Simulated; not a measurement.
The cost of calculations on Hg3Se3

Hg3Se3 has 6 atoms, and is taken here as neutral and with spin multiplicity 1. A run at the MP2/def2-TZVP level (273 basis functions) needed 24 s, on 4 threads of an Arm Neoverse V1, building on an earlier run. Every run below took under a minute.

Neighbour distances: Se–Se 2.25 Å. No bond of normal length joins Hg, Hg, Hg and Se3, which come within 3.16 Å. Single points, computed with an electronic-structure code. Settings: def2-TZVP (273 functions); no search from other starts; core potential; started from an earlier run. Each run used 4 threads of an Arm Neoverse V1.

Method      Energy (hartree)  Correlation energy (hartree)  HOMO–LUMO gap (eV)  Dipole (D)  Wall time  Notes
PBE-D4      −7664.31884       –                             1.05                1.97        8.5 s      also forces
r²SCAN-D4   −7665.42984       –                             1.13                –           16 s
PBE0-D4     −7664.39811       –                             2.11                –           21 s
r²SCAN0-D4  −7665.21419       –                             2.17                –           26 s
PBE-QIDH    −7662.86971       –                             –                   –           27 s       27 frozen orbitals
MP2         −7659.37183       −2.21657                      –                   –           24 s       27 frozen orbitals

No ratio to PBE-D4 is drawn for the higher levels, since the runs differ in settings.

The MP2 run was launched with:
    dft run in.yaml --threads 4 --pin off --events-out ev --progress --plain --max-ram 4787MiB

Times are wall-clock times, each measured once on a shared host, where other jobs can slow it. The times of the program are those of a development build of December 2026. Results belong to these settings; their convergence is not shown here.
